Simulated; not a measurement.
# Timings for C2H6AlNO3: r²SCAN, CCSD(T) and more

C2H6AlNO3 has 13 atoms, and is taken here as neutral and with spin multiplicity 1. A run at the CCSD(T)/def2-SVP level (132 basis functions) took 37 s, on 2 threads of an Arm Neoverse V2.

Neighbour distances include: Al–O 1.71 to 1.79 Å, Al–N 2.04 Å, Al–C 2.42 Å, C–O 1.36 Å. Single points, computed with an electronic-structure code. Each run used 2 threads of an Arm Neoverse V2.

| Method | Basis | Energy (hartree) | Correlation energy (hartree) | Wall time | Notes |
| --- | --- | --- | --- | --- | --- |
| MP2 | def2-TZVPP (312 functions) | −601.83350 | −1.32023 | 12 s | 11 frozen orbitals |
| CCSD(T) | def2-SVP (132 functions) | −601.10458 | −1.11801 | 37 s | 11 frozen orbitals |

No ratio is drawn from the two times, since the runs differ in settings.

Another geometry was used too. Neighbour distances include: Al–O 1.66 to 1.76 Å, Al–N 2.09 Å, Al–C 2.37 Å, C–O 1.37 Å. Single point, computed with an electronic-structure code. Settings: def2-SVP (132 functions); no search from other starts. r²SCAN-D4 took 2.9 s on 2 threads of an Arm Neoverse V2. Result: energy −602.25060 hartree, HOMO–LUMO gap 3.39 eV.

The CCSD(T)/def2-SVP run was launched with `dft run input.yaml --threads 2 --pin off --max-ram 6090MiB --events-out events.jsonl --progress --plain --runs-dir runs`.

Each time is the wall time of a single run on a shared host, where other jobs can slow it. The program was a development build of December 2026, and later builds may differ in speed. Unless noted, its times include a search for a lower state from other starts. Results belong to these settings; their convergence is not shown here.
